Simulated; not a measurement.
Timings for CH7MoN3: PBE, PBE0 and more

CH7MoN3 has 12 atoms, and is taken here as neutral and with spin multiplicity 3, which need not be its ground state. A run at the PBE0-D4/def2-TZVP level (206 basis functions) took 30 s, on 4 threads of an Arm Neoverse V2. Every run below took under a minute.

Neighbour distances: Mo–N 1.96 Å, Mo–C 1.73 Å, N–H 1.02 to 1.03 Å, C–H 1.10 Å. Single points, computed with an electronic-structure code. Settings: def2-TZVP (206 functions); unrestricted; no search from other starts; core potential. Each one ran with 4 threads of an Arm Neoverse V2.

Method     Energy (hartree)  Wall time  Notes
PBE-D4     −274.57169        10 s       started from an earlier run
r²SCAN-D4  −274.70677        36 s       started from an earlier run
PBE0-D4    −274.52565        30 s

No ratio to PBE-D4 is drawn for r²SCAN-D4 or PBE0-D4, because of different settings or a start from an earlier run.

The PBE0-D4 run was launched with:
    dft run in.yaml --threads 4 --pin off --events-out ev --progress --plain --max-ram 4787MiB

Times are wall-clock times, each measured once on a host shared with other jobs, which makes it rough. The times of the program are those of a development build of December 2026. The results hold for the settings shown, and need not be converged.
